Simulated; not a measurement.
Cs2F3 at 3 levels of theory: results, times and hardware

Cs2F3 has 5 atoms, and is taken here with a charge of −1 and with spin multiplicity 3, which need not be its ground state. A run at the PBE0-D4/def2-TZVPD level (184 basis functions) needed 10 s, on 4 threads of an Arm Neoverse V1. Every run below took under a minute.

Neighbour distances: Cs–Cs 4.10 Å, Cs–F 2.61 to 2.82 Å. Single points, run with an electronic-structure code. Settings: def2-TZVPD (184 functions); unrestricted; no search from other starts; core potential. Hardware for each run: 4 threads of an Arm Neoverse V1.

Method     Energy (hartree)  Wall time  Notes
PBE-D4     −339.82690        6.5 s      started from an earlier run
r²SCAN-D4  −339.98430        12 s       started from an earlier run
PBE0-D4    −339.78938        10 s

No ratio to PBE-D4 is drawn for r²SCAN-D4 or PBE0-D4, because of different settings or a start from an earlier run. The highest filled level lies above zero in at least one run, where the extra charge is then held only by the finite basis.

The PBE0-D4 run was launched with:
    dft run in.yaml --threads 4 --pin off --events-out ev --progress --plain --max-ram 3916MiB

Times are wall-clock times, each measured once on a shared host, where other jobs can slow it. The times of the program are those of a development build of December 2026. The results hold for the settings shown, and need not be converged.
